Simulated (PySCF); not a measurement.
# What r²SCAN and ωB97X cost for NdNH3F3

NdNH3F3 has 8 atoms, and is taken here with a charge of +1 and with spin multiplicity 1. A run at the ωB97X level (101 basis functions) took 7.5 s in PySCF, on 2 threads of an Arm Neoverse V2, building on an earlier run.

Neighbour distances: Nd–F 1.98 Å, Nd–N 2.47 Å, N–H 1.03 Å. Single points with forces, computed with PySCF 2.14.0. Settings: Nd lcecp-2-SVP with ECP48, F def2-SVP, N def2-SVP, H def2-SVP (101 functions); density fitting; 2 f electrons in the core, outside the multiplicity; started from an earlier run. Hardware for each run: 2 threads of an Arm Neoverse V2.

| Method | Energy (hartree) | HOMO–LUMO gap (eV) | Wall time |
| --- | --- | --- | --- |
| r²SCAN | −395.66075 | 7.27 | 9.3 s |
| ωB97X | −395.70959 | 14.02 | 7.5 s |

No cost ratio is given, because of a start from an earlier run.

The ωB97X run was launched with `OMP_NUM_THREADS=2 python run.py`.

Each time is the wall time of a single run on a host shared with other jobs, which makes it rough. Results belong to these settings; their convergence is not shown here.
